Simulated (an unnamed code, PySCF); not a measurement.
# The cost of calculations on C2HF2

C2HF2 (SMILES [CH]=C(F)F) has 5 atoms, and is taken here as neutral and with spin multiplicity 4, which need not be its ground state. A run at the MP2/ANO-RCC-VTZP level (134 basis functions) needed 47 s in PySCF, on 1 thread of an AMD EPYC 7R43 (Zen 3).

Neighbour distances: C–F 1.34 Å, C–C 1.32 Å, C–H 1.09 Å. Single point, run with the unnamed code. Settings: def2-TZVPD (163 functions); unrestricted. PBE0 result: energy −276.05241 hartree.

Another geometry was used too. Neighbour distances: C–F 1.31 to 1.32 Å, C–C 1.30 Å, C–H 1.07 Å. Single point, computed with PySCF 2.14.0. Settings: ANO-RCC-VTZP (134 functions); unrestricted; sfX2C. MP2 (4 frozen orbitals) took 47 s on 1 thread of an AMD EPYC 7R43 (Zen 3). Result: energy −276.01437 hartree, correlation energy −0.73217 hartree.

The MP2/ANO-RCC-VTZP run was launched with `OMP_NUM_THREADS=1 python job.py`.

Times are wall-clock times, each measured once on a host shared with other jobs, which makes it rough. The unnamed code was a development build of December 2026. The results hold for the settings shown, and need not be converged.
